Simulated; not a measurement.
# C2H4InNO at 2 levels of theory: results, times and hardware

C2H4InNO (SMILES OC1=[CH][InH][NH]1) has 9 atoms, and is taken here as neutral and with spin multiplicity 1. A geometry optimisation at the PBE0/def2-SVP level (102 basis functions) took 63 s, on 2 threads of an Arm Neoverse V1. Every run below took under five minutes.

Neighbour distances at the start include: In–N 2.06 Å, In–C 2.12 Å, C–O 1.35 Å, C–N 1.41 Å. Geometry optimisations, run with an electronic-structure code. Settings: def2-SVP (102 functions); core potential.

| Method | Energy (hartree) | Dipole (D) | Wall time | Hardware |
| --- | --- | --- | --- | --- |
| PBE-D4 | −398.27536 | 1.77 | 21 s | 4 threads, AMD EPYC 7B13 (Zen 3) |
| PBE0 | −398.27042 | 2.05 | 63 s | 2 threads, Arm Neoverse V1 |

No ratio is drawn from the two times, since the runs differ in hardware and settings.

The PBE0 run was launched with `dft run input.yaml --threads 2 --pin off --max-ram 3072MiB --backend cpu --events-out ev --progress --plain --runs-dir out`.

Each time is the wall time of a single run on a shared host, where other jobs can slow it. The program was a development build of December 2026, and later builds may differ in speed. Unless noted, its times include a search for a lower state from other starts. Results belong to these settings; their convergence is not shown here.
